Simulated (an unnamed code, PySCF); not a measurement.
# C5H12O: results and run times by method

C5H12O (SMILES CCCC(C)O) has 18 atoms, and is taken here as neutral and with spin multiplicity 1. A run at the CCSD(T)/def2-TZVPP level (354 basis functions) needed 11 s in the unnamed code, on one NVIDIA H100 GPU and 2 threads of an AMD EPYC 7R13 (Zen 3).

Neighbour distances: C–O 1.42 Å, C–C 1.51 to 1.52 Å, O–H 0.96 Å, C–H 1.09 to 1.10 Å. Single points, computed with the unnamed code. Each one ran with one NVIDIA H100 GPU and 2 threads of an AMD EPYC 7R13 (Zen 3).

| Method | Basis | Energy (hartree) | Correlation energy (hartree) | HOMO–LUMO gap (eV) | Dipole (D) | Wall time | Notes |
| --- | --- | --- | --- | --- | --- | --- | --- |
| LDA | def2-TZVPP (354 functions) | −270.66650 | – | 6.25 | – | 1.9 s |  |
| BLYP-D4 | def2-TZVPP (354 functions) | −272.97807 | – | 6.18 | – | 2.6 s |  |
| B97M-V | def2-TZVPP (354 functions) | −273.07438 | – | 6.97 | – | 6.5 s |  |
| r²SCAN-D4 | def2-TZVPP (354 functions) | −272.92985 | – | 7.34 | 1.59 | 4.1 s | also forces |
| BHLYP-D4 | def2-TZVPP (354 functions) | −272.93722 | – | 10.90 | – | 1.9 s |  |
| HSE06-D4 | def2-TZVPP (354 functions) | −272.75802 | – | 7.94 | – | 2.5 s |  |
| PBE0-D4 | def2-TZVPP (354 functions) | −272.77507 | – | 8.72 | – | 4.1 s |  |
| PBE-QIDH | def2-TZVPP (354 functions) | −272.73179 | – | – | – | 2.7 s | 6 frozen orbitals |
| MP2 | def2-QZVPP (702 functions) | −272.50979 | −1.19892 | – | – | 4.9 s | 6 frozen orbitals |
| RPA@PBE | def2-TZVPP (354 functions) | −273.09927 | −1.85945 | – | – | 4.3 s | 6 frozen orbitals |
| CCSD(T) | def2-TZVPP (354 functions) | −272.52636 | −1.22849 | – | – | 11 s | 6 frozen orbitals |

No ratio to LDA/def2-TZVPP is drawn for the higher levels, because of different settings or a GPU on a shared host.

Another geometry was used too. Neighbour distances: C–O 1.42 Å, C–C 1.52 to 1.53 Å, O–H 0.96 Å, C–H 1.09 to 1.10 Å. Single points, computed with PySCF 2.14.0. Settings: 6-31G* (108 functions). Each one ran with 1 thread of an Intel Xeon 6975P-C (Granite Rapids).

| Method | Energy (hartree) | Correlation energy (hartree) | HOMO–LUMO gap (eV) | Dipole (D) | Notes |
| --- | --- | --- | --- | --- | --- |
| PBE | −272.59655 | – | 7.01 | 1.48 |  |
| r²SCAN | −272.79591 | – | 8.04 | 1.56 |  |
| B3LYP | −272.97361 | – | 9.10 | 1.56 |  |
| B2PLYP | −272.63386 | – | – | – | 6 frozen orbitals |
| CCSD(T) | −272.10215 | −0.92174 | – | – | 6 frozen orbitals |

The CCSD(T)/def2-TZVPP run was launched with `dft run in.yaml --threads 2 --pin off --events-out ev --progress --plain --max-ram 31744MiB --backend cuda --devices 0, --max-vram 18GiB`.

Times are wall-clock times, each measured once on a shared host, where other jobs can slow it. Other jobs may have used the GPU too. The times of the unnamed code are those of a development build of December 2026. Unless noted, its times include a search for a lower state from other starts. The results hold for the settings shown, and need not be converged.
